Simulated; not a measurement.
# How long does CCSD(T) take for PHSe?

PHSe has 3 atoms, and is taken here with a charge of +1 and with spin multiplicity 4, which need not be its ground state. A run at the CCSD(T)/def2-QZVPP level (189 basis functions) took 5.8 min, on 1 thread of an Arm Neoverse V2.

Neighbour distances: P–Se 2.22 Å, Se–H 1.47 Å. Single points, computed with an electronic-structure code.

| Method | Basis | Energy (hartree) | Correlation energy (hartree) | Wall time | Hardware | Notes |
| --- | --- | --- | --- | --- | --- | --- |
| BLYP | def2-QZVPP (189 functions) | −2743.20973 | – | 11 s | 1 thread, Arm Neoverse V2 | unrestricted |
| PBE | def2-QZVPP (189 functions) | −2742.64834 | – | 11 s | 1 thread, Arm Neoverse V2 | unrestricted |
| B97M-V | def2-QZVPP (189 functions) | −2742.63125 | – | 47 s | 1 thread, Arm Neoverse V2 | unrestricted |
| r²SCAN | def2-QZVPP (189 functions) | −2743.12579 | – | 26 s | 1 thread, Arm Neoverse V2 | unrestricted |
| HF | def2-QZVPP (189 functions) | −2740.89241 | – | 18 s | 1 thread, Arm Neoverse V2 | unrestricted |
| B3LYP | def2-QZVPP (189 functions) | −2743.21717 | – | 9.5 s | 1 thread, Arm Neoverse V2 | unrestricted |
| PBE0 | def2-QZVPP (189 functions) | −2742.75114 | – | 9.5 s | 1 thread, Arm Neoverse V2 | unrestricted |
| ωB97M-V | def2-QZVPP (189 functions) | −2743.00006 | – | 31 s | 1 thread, Arm Neoverse V2 | unrestricted |
| B2PLYP | def2-QZVPP (189 functions) | −2742.62743 | – | 14 s | 1 thread, Arm Neoverse V2 | 19 frozen orbitals; unrestricted |
| CCSD(T) | def2-TZVPP (104 functions) | −2741.09776 | −0.27498 | 6.0 s | 1 × NVIDIA H100 + 2 threads, AMD EPYC 7R13 (Zen 3) | 19 frozen orbitals; restricted open-shell |
| CCSD(T) | def2-QZVPP (189 functions) | −2741.17267 | −0.29268 | 5.8 min | 1 thread, Arm Neoverse V2 | 19 frozen orbitals; restricted open-shell |

No ratio to PBE/def2-QZVPP is drawn for the higher levels, because of different hardware or settings or searches for a lower state.

The CCSD(T)/def2-QZVPP run was launched with `dft run in.yaml --threads 1 --pin off --events-out ev --progress --plain --max-ram 2393MiB`.

Each time is the wall time of a single run on a shared host, where other jobs can slow it. Other jobs may have used the GPU too. The program was a development build of December 2026, and later builds may differ in speed. Unless noted, its times include a search for a lower state from other starts. Results belong to these settings; their convergence is not shown here.
